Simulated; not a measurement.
# Timings for Sn2GeH6: r²SCAN, CCSD(T) and more

Sn2GeH6 (SMILES [GeH3][SnH]=[SnH2]) has 9 atoms, and is taken here as neutral and with spin multiplicity 1. A run at the CCSD(T)/def2-SVP level (114 basis functions) needed 13 s, on 2 threads of an Intel Xeon 6975P-C (Granite Rapids). Every run below took under a minute.

Neighbour distances: Sn–Sn 2.69 Å, Sn–Ge 2.63 Å, Sn–H 1.73 to 1.74 Å, Ge–H 1.54 Å. Single points, computed with an electronic-structure code. Settings: core potential. Hardware for each run: 2 threads of an Intel Xeon 6975P-C (Granite Rapids).
- MP2 (def2-TZVPP, 232 functions; 17 frozen orbitals): 6.6 s; energy −2506.44910 hartree, correlation energy −0.92227 hartree
- CCSD(T) (def2-SVP, 114 functions; 17 frozen orbitals): 13 s; energy −2505.76972 hartree, correlation energy −0.52345 hartree

No cost ratio is given, since the runs differ in settings.

Another geometry was used too. Neighbour distances: Sn–Sn 2.84 Å, Sn–Ge 2.64 Å, Sn–H 1.79 to 1.81 Å, Ge–H 1.51 Å. Single point, computed with an electronic-structure code. Settings: def2-SVP (114 functions); no search from other starts; core potential. r²SCAN-D4 took 1.1 s on 2 threads of an Intel Xeon 6975P-C (Granite Rapids). Result: energy −2509.04711 hartree, HOMO–LUMO gap 1.96 eV.

The CCSD(T)/def2-SVP run was launched with `dft run input.yaml --threads 2 --pin off --max-ram 4350MiB --events-out events.jsonl --progress --plain --runs-dir runs`.

Each time is the wall time of a single run on a shared host, where other jobs can slow it. The times of the program are those of a development build of December 2026. Unless noted, its times include a search for a lower state from other starts. Results belong to these settings; their convergence is not shown here.
